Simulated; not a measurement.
# Mg24CF47: results and run times by method

The system is a supercell of composition Mg24CF47 with a charge of −3 per cell. A run at the HSE06 level (72 atoms, 1×1×1 shifted k mesh) took 13 s, on one NVIDIA GB200 GPU and 8 threads of an Arm Neoverse V2. Every run below took under a minute.

Cell: 72 atoms, edges of 9.277, 9.277 and 9.187 Å, angles of 90°, 10.98 Å³ per atom. Single point with forces, populations and analysis of states, computed with an electronic-structure code. Settings: plane waves to 420 eV with PAW; a 1×1×1 shifted k mesh; no spin polarisation; symmetry off. HSE06 took 13 s on one NVIDIA GB200 GPU and 8 threads of an Arm Neoverse V2. Result: gap 3.61 eV, largest force 0.141 eV/Å.

Starting cell: 72 atoms, edges of 9.277, 9.277 and 9.187 Å, angles of 90°, 10.98 Å³ per atom. Its atoms' positions may differ from those above. Relaxation of the atoms, computed with an electronic-structure code. Further output: populations. Settings: plane waves to 420 eV with PAW; a 1×1×1 shifted k mesh; no spin polarisation; symmetry off. PBEsol took 9.7 s on one NVIDIA GB200 GPU and 8 threads of an Arm Neoverse V2. Result: gap 2.33 eV.

The HSE06 run was launched with `dft run in.yaml --threads 8 --pin off --max-ram 118750MiB --runs-dir r --events-out ev --progress --plain --backend cuda --devices 0, --max-vram 170GiB`.

Times are wall-clock times, each measured once on a shared host, where other jobs can slow it. Other jobs may have used the GPU too. The program was a development build of December 2026, and later builds may differ in speed. Gaps lie between the cell's highest filled and lowest empty level on the k mesh. The results hold for the settings shown, and need not be converged.
